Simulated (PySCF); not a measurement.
# C5H3NOS: results and run times by method

C5H3NOS (SMILES N#CSc1ccoc1) has 11 atoms, and is taken here as neutral and with spin multiplicity 1. An NMR calculation at the PBE0/pcSseg-2 level (337 basis functions) needed 54 s in PySCF, on 1 thread of an Arm Neoverse V1. Every run below took under five minutes.

Neighbour distances include: C–S 1.68 to 1.75 Å, C–O 1.35 Å, C–N 1.16 Å, C–C 1.35 to 1.43 Å. NMR calculations, computed with PySCF 2.14.0 (with in-house routines). Settings: pcSseg-2 (337 functions); density fitting. Each one ran with 1 thread of an Arm Neoverse V1.
- KT3: 73 s; mean C shielding 63.1 ppm, mean H shielding 24.42 ppm, HOMO–LUMO gap 4.02 eV
- B97-2: 50 s; mean C shielding 56.4 ppm, mean H shielding 24.38 ppm, HOMO–LUMO gap 5.79 eV
- PBE0 (also field gradients): 54 s; mean C shielding 54.4 ppm, mean H shielding 24.24 ppm, HOMO–LUMO gap 6.09 eV
- ωB97X-D: 69 s; mean C shielding 52.9 ppm, mean H shielding 24.33 ppm, HOMO–LUMO gap 9.69 eV

With matching settings and hardware, ωB97X-D took about as long as KT3. No ratio to KT3 is drawn for PBE0, since the runs differ in settings.

Each time is the wall time of a single run on a host shared with other jobs, which makes it rough. The results hold for the settings shown, and need not be converged.
